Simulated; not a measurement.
# What PBE and CCSD(T) cost for CH5FN2OSi

CH5FN2OSi (SMILES N[SiH]1NC1(O)F) has 11 atoms, and is taken here as neutral and with spin multiplicity 1. A run at the CCSD(T)/def2-TZVPP level (267 basis functions) finished in 5.3 min, on 4 threads of an Arm Neoverse V1. Every run below took under ten minutes.

Neighbour distances include: Si–N 1.69 Å, Si–C 1.85 Å, C–F 1.39 Å, C–O 1.37 Å. Single points, run with an electronic-structure code. Each run used 4 threads of an Arm Neoverse V1.

| Method | Basis | Energy (hartree) | Correlation energy (hartree) | HOMO–LUMO gap (eV) | Dipole (D) | Wall time | Notes |
| --- | --- | --- | --- | --- | --- | --- | --- |
| PBE-D4 | def2-TZVPP (267 functions) | −614.85186 | – | 5.56 | 2.48 | 2.9 s | also forces |
| r²SCAN-D4 | def2-TZVPP (267 functions) | −615.15959 | – | 6.22 | 2.54 | 6.0 s | also forces |
| B3LYP-D4 | def2-TZVPP (267 functions) | −615.37499 | – | 7.27 | 2.57 | 5.5 s | also forces |
| PBE0-D4 | def2-TZVPP (267 functions) | −614.88224 | – | 7.74 | – | 3.5 s |  |
| ωB97X-V | def2-TZVPP (267 functions) | −615.19115 | – | 12.05 | – | 9.0 s |  |
| B2PLYP | def2-TZVPP (267 functions) | −615.00100 | – | – | – | 7.0 s | 10 frozen orbitals |
| MP2 | def2-QZVPP (505 functions) | −614.36910 | −1.27675 | – | – | 28 s | 10 frozen orbitals |
| CCSD(T) | def2-TZVPP (267 functions) | −614.32159 | −1.25368 | – | – | 5.3 min | 10 frozen orbitals |

At the same numerical settings on the same kind of machine, r²SCAN-D4/def2-TZVPP took about 2.1 times as long as PBE-D4/def2-TZVPP, and B3LYP-D4/def2-TZVPP about 1.9 times. No ratio to PBE-D4/def2-TZVPP is drawn for the other higher levels, since the runs differ in settings.

The CCSD(T)/def2-TZVPP run was launched with `dft run in.yaml --threads 4 --pin off --events-out ev --progress --plain --max-ram 10444MiB`.

Times are wall-clock times, each measured once on a host shared with other jobs, which makes it rough. The program was a development build of December 2026, and later builds may differ in speed. Unless noted, its times include a search for a lower state from other starts. The results hold for the settings shown, and need not be converged.
